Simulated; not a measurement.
CH5NaOSi2 at 3 levels of theory: results, times and hardware

CH5NaOSi2 has 10 atoms, and is taken here as neutral and with spin multiplicity 1. A run at the CCSD(T)/def2-SVP level (104 basis functions) needed 8.1 s, on 2 threads of an Arm Neoverse V2. Every run below took under a minute.

Neighbour distances include: Si–Si 2.61 Å, Na–Si 2.69 Å, Si–O 1.68 to 1.87 Å, Si–C 1.88 to 1.96 Å. Single points, run with an electronic-structure code. Each run used 2 threads of an Arm Neoverse V2.

Method   Basis                       Energy (hartree)  Correlation energy (hartree)  HOMO–LUMO gap (eV)  Dipole (D)  Wall time  Notes
PBE0     def2-TZVPD (243 functions)  −857.27646        –                             3.33                6.50        11 s       also forces
MP2      def2-TZVPP (248 functions)  −856.32043        −0.82459                      –                   –           6.6 s      13 frozen orbitals
CCSD(T)  def2-SVP (104 functions)    −855.67697        −0.58565                      –                   –           8.1 s      13 frozen orbitals

No ratio to PBE0/def2-TZVPD is drawn for MP2/def2-TZVPP or CCSD(T)/def2-SVP, since the runs differ in settings.

The CCSD(T)/def2-SVP run was launched with:
    dft run input.yaml --threads 2 --pin off --max-ram 4350MiB --events-out events.jsonl --progress --plain --runs-dir runs

Times are wall-clock times, each measured once on a host shared with other jobs, which makes it rough. The program was a development build of December 2026, and later builds may differ in speed. Unless noted, its times include a search for a lower state from other starts. The results hold for the settings shown, and need not be converged.
